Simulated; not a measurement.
# Timings for AlHF4: PBE, CCSD(T) and more

AlHF4 (SMILES F.[F][Al]([F])[F]) has 6 atoms, and is taken here as neutral and with spin multiplicity 1. A run at the CCSD(T)/def2-TZVPPD level (225 basis functions) took 55 s, on 4 threads of an Intel Xeon Platinum 8488C (Sapphire Rapids). Every run below took under a minute.

Neighbour distances: Al–F 1.64 to 1.66 Å, F–H 0.94 Å. No bond of normal length joins HF and AlF3, which come within 3.94 Å. Single points, computed with an electronic-structure code. Settings: def2-TZVPPD (225 functions). Each run used 4 threads of an Intel Xeon Platinum 8488C (Sapphire Rapids).
- PBE-D4: 0.95 s; energy −642.31472 hartree
- r²SCAN-D4: 1.8 s; energy −642.63999 hartree
- B3LYP-D4: 1.5 s; energy −642.85926 hartree
- PBE0-D4: 1.4 s; energy −642.33193 hartree, HOMO–LUMO gap 9.55 eV
- ωB97M-V: 3.2 s; energy −642.72082 hartree
- CCSD(T) (9 frozen orbitals): 55 s; energy −641.81853 hartree, correlation energy −1.13559 hartree

At the same numerical settings on the same kind of machine, ωB97M-V took about 1.7 times as long as r²SCAN-D4, and CCSD(T) about 30 times.

The CCSD(T) run was launched with `dft run in.yaml --threads 4 --pin off --events-out ev --progress --plain --max-ram 9574MiB`.

Each time is the wall time of a single run on a shared host, where other jobs can slow it. The program was a development build of December 2026, and later builds may differ in speed. Unless noted, its times include a search for a lower state from other starts. Results belong to these settings; their convergence is not shown here.
